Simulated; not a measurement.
# CBrCl2Si: results and run times by method

CBrCl2Si (SMILES ClC(Cl)=[Si]Br) has 5 atoms, and is taken here as neutral and with spin multiplicity 2. A run at the CCSD(T)/def2-SVP level (100 basis functions) took 37 s, on 2 threads of an Arm Neoverse V2.

Neighbour distances: Si–Br 2.26 Å, C–Cl 1.70 to 1.72 Å, Si–C 1.89 Å. Single points, run with an electronic-structure code. Settings: unrestricted. Each one ran with 2 threads of an Arm Neoverse V2.
- MP2 (def2-TZVPP, 205 functions; 25 frozen orbitals): 29 s; energy −3819.11319 hartree, correlation energy −0.88129 hartree
- CCSD(T) (def2-SVP, 100 functions; 25 frozen orbitals): 37 s; energy −3818.19973 hartree, correlation energy −0.75052 hartree

No ratio is drawn from the two times, since the runs differ in settings.

Another geometry was used too. Neighbour distances: Si–Br 2.25 Å, C–Cl 1.72 Å, Si–C 1.86 Å. Single point, computed with an electronic-structure code. Settings: def2-SVP (100 functions); unrestricted; no search from other starts. r²SCAN-D4 took 5.1 s on 2 threads of an Arm Neoverse V2. Result: energy −3821.28436 hartree.

The CCSD(T)/def2-SVP run was launched with `dft run input.yaml --threads 2 --pin off --max-ram 4350MiB --events-out events.jsonl --progress --plain --runs-dir runs`.

Times are wall-clock times, each measured once on a shared host, where other jobs can slow it. The program was a development build of December 2026, and later builds may differ in speed. Unless noted, its times include a search for a lower state from other starts. The results hold for the settings shown, and need not be converged.
